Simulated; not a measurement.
# What r²SCAN and B3LYP cost for GeH6O2

GeH6O2 has 9 atoms, and is taken here as neutral and with spin multiplicity 1. A geometry optimisation at the B3LYP/def2-SVP level (90 basis functions) needed 32 s, on 2 threads of an Arm Neoverse V2.

Neighbour distances at the start: Ge–O 1.78 to 1.79 Å, Ge–H 1.54 Å, O–H 0.97 Å, H–H 0.72 Å. No bond of normal length joins GeH4O2 and H2, which come within 2.21 Å. Geometry optimisation, run with an electronic-structure code. Settings: def2-SVP (90 functions). B3LYP took 32 s on 2 threads of an Arm Neoverse V2. Result: energy −2230.73352 hartree, dipole 0.24 D.

Neighbour distances at the start: Ge–O 1.78 Å, Ge–H 1.53 Å, O–H 0.97 Å, H–H 0.72 Å. No bond of normal length joins GeH4O2 and H2, which come within 2.22 Å. Geometry optimisation, computed with an electronic-structure code. Settings: def2-SVP (90 functions). r²SCAN-D4 took 44 s on 2 threads of an Arm Neoverse V1. Result: energy −2230.60022 hartree, dipole 0.18 D.

The B3LYP run was launched with `dft run input.yaml --threads 2 --pin off --max-ram 3072MiB --backend cpu --events-out ev --progress --plain --runs-dir out`.

Each time is the wall time of a single run on a host shared with other jobs, which makes it rough. The program was a development build of December 2026, and later builds may differ in speed. Unless noted, its times include a search for a lower state from other starts. Results belong to these settings; their convergence is not shown here.
